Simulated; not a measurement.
# Timings for CHBrSi2: HF and r²SCAN

CHBrSi2 has 5 atoms, and is taken here as neutral and with spin multiplicity 1. A run at the r²SCAN-D4/def2-SVP level (87 basis functions) needed 3.3 s, on 2 threads of an Intel Xeon at 2.5 GHz (Skylake/Cascade Lake). Every run below took under ten seconds.

Neighbour distances: Si–C 1.79 Å, C–H 1.15 Å. No bond of normal length joins CHSi2 and Br, which come within 2.09 Å. Single points, run with an electronic-structure code. Each run used 2 threads of an Intel Xeon at 2.5 GHz (Skylake/Cascade Lake).
- r²SCAN-D4 (def2-SVP, 87 functions; no search from other starts): 3.3 s; energy −3191.09790 hartree
- HF (STO-3G, 42 functions): 0.68 s; energy −3153.61307 hartree

No cost ratio is given, since the runs differ in settings.

The r²SCAN-D4/def2-SVP run was launched with `dft run input.yaml --threads 2 --pin off --max-ram 4350MiB --events-out events.jsonl --progress --plain --runs-dir runs`.

Times are wall-clock times, each measured once on a host shared with other jobs, which makes it rough. The times of the program are those of a development build of December 2026. Unless noted, its times include a search for a lower state from other starts. The results hold for the settings shown, and need not be converged.
